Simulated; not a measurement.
# How long does r²SCAN take for C2H4SZn?

C2H4SZn has 8 atoms, and is taken here with a charge of +1 and with spin multiplicity 2. A run at the r²SCAN-D3(BJ)-ATM/def2-SVPD level (133 basis functions) finished in 14 s, on 4 threads of an Arm Neoverse V1. Every run below took under a minute.

Neighbour distances include: Zn–S 2.71 Å, Zn–C 1.90 Å, C–S 1.61 Å, C–C 1.55 Å. The geometry need not be a minimum. Single point, computed with an electronic-structure code. Settings: pcseg-2 (206 functions); unrestricted. SVWN5 took 8.5 s on 4 threads of an Arm Neoverse V1. Result: energy −2250.97513 hartree.

Another geometry was used too. Neighbour distances include: Zn–S 2.75 Å, Zn–C 1.92 Å, C–S 1.71 Å, C–C 1.36 Å. The geometry need not be a minimum. Single point with forces, run with an electronic-structure code. Settings: def2-SVPD (133 functions); unrestricted; no search from other starts. r²SCAN-D3(BJ)-ATM took 14 s on 4 threads of an Arm Neoverse V1. Result: energy −2255.31976 hartree.

The r²SCAN-D3(BJ)-ATM/def2-SVPD run was launched with `dft run in.yaml --threads 4 --pin off --events-out ev --progress --plain --max-ram 10444MiB`.

Each time is the wall time of a single run on a host shared with other jobs, which makes it rough. The program was a development build of December 2026, and later builds may differ in speed. Unless noted, its times include a search for a lower state from other starts. Results belong to these settings; their convergence is not shown here.
